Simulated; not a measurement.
How long does RPA@PBE take for C25H28O3S?

C25H28O3S (SMILES CCCCOc1ccc([S+]2CCCC2)c2ccccc12.O=C([O-])c1ccccc1) has 57 atoms, and is taken here as neutral and with spin multiplicity 1. A run at the RPA@PBE/def2-SVP level (550 basis functions) finished in 19 s, on one NVIDIA H100 GPU and 2 threads of an AMD EPYC 7R13 (Zen 3), building on an earlier run. Every run below took under a minute.

Neighbour distances: C–S 1.80 to 1.94 Å, C–O 1.25 to 1.43 Å, C–C 1.38 to 1.53 Å, C–H 1.10 to 1.12 Å. No bond of normal length joins C18H23OS and C7H5O2, which come within 2.28 Å. Single points, run with an electronic-structure code. Settings: no search from other starts. Hardware for each run: one NVIDIA H100 GPU and 2 threads of an AMD EPYC 7R13 (Zen 3).

Method     Basis                     Energy (hartree)  Correlation energy (hartree)  HOMO–LUMO gap (eV)  Dipole (D)  Wall time  Notes
LDA        def2-SVP (550 functions)  −1580.49244       –                             2.29                –           7.0 s      density fitting; started from an earlier run
PBE-D4     def2-SVP (550 functions)  −1590.79567       –                             2.27                7.83        10 s       density fitting; started from an earlier run; also forces
B97M-V     def2-SVP (550 functions)  −1592.23465       –                             2.81                –           13 s       density fitting; started from an earlier run
r²SCAN-D4  def2-SVP (550 functions)  −1591.69234       –                             2.65                8.02        12 s       density fitting; started from an earlier run; also forces
HF         6-31G (321 functions)     −1584.51548       –                             9.96                –           11 s
B3LYP-D4   6-31G (321 functions)     −1593.11628       –                             4.15                –           11 s
BHLYP-D4   def2-SVP (550 functions)  −1591.71514       –                             6.41                –           9.0 s      density fitting; started from an earlier run
PBE0-D4    def2-SVP (550 functions)  −1590.92417       –                             4.56                –           9.5 s      density fitting; started from an earlier run
MP2        def2-SVP (550 functions)  −1588.09943       −4.04249                      –                   –           12 s       33 frozen orbitals; started from an earlier run
RPA@PBE    def2-SVP (550 functions)  −1590.16538       −6.34680                      –                   –           19 s       33 frozen orbitals; started from an earlier run

No ratio to PBE-D4/def2-SVP is drawn for the higher levels, because of different settings or a start from an earlier run. A busy host probably lengthened the run of HF/6-31G.

The RPA@PBE/def2-SVP run was launched with:
    dft run in.yaml --threads 2 --pin off --events-out ev --progress --plain --max-ram 32768MiB --backend cuda --devices 0, --max-vram 18GiB

Each time is the wall time of a single run on a host shared with other jobs, which makes it rough. Other jobs may have used the GPU too. The program was a development build of December 2026, and later builds may differ in speed. Results belong to these settings; their convergence is not shown here.
